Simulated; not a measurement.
# The cost of calculations on NbS2

NbS2 has 3 atoms, and is taken here as neutral and with spin multiplicity 2. A run at the CCSD(T)/def2-TZVPPD level (158 basis functions) took 35 s, on 4 threads of an Arm Neoverse N1, building on an earlier run.

Neighbour distances: Nb–S 2.18 Å. Single points, run with an electronic-structure code. Settings: unrestricted; no search from other starts; core potential; started from an earlier run. Hardware for each run: 4 threads of an Arm Neoverse N1.

| Method | Basis | Energy (hartree) | Correlation energy (hartree) | Wall time | Notes |
| --- | --- | --- | --- | --- | --- |
| PBE-D4 | def2-TZVPD (132 functions) | −853.13389 | – | 3.0 s |  |
| r²SCAN-D4 | def2-TZVPD (132 functions) | −853.41634 | – | 8.5 s |  |
| PBE0-D4 | def2-TZVPD (132 functions) | −853.14377 | – | 4.9 s |  |
| CCSD(T) | def2-TZVPPD (158 functions) | −852.32400 | −0.82672 | 35 s | 10 frozen orbitals |

No ratio to PBE-D4/def2-TZVPD is drawn for r²SCAN-D4/def2-TZVPD, PBE0-D4/def2-TZVPD or CCSD(T)/def2-TZVPPD, because of different settings or a start from an earlier run. ⟨S²⟩ of the unrestricted determinant reaches 1.26, against 0.75 for a pure spin state. The T1 diagnostic reaches 0.055, so coupled cluster is less dependable here than usual.

The CCSD(T)/def2-TZVPPD run was launched with `dft run in.yaml --threads 4 --pin off --events-out ev --progress --plain --max-ram 3916MiB`.

Times are wall-clock times, each measured once on a shared host, where other jobs can slow it. The times of the program are those of a development build of December 2026. Results belong to these settings; their convergence is not shown here.
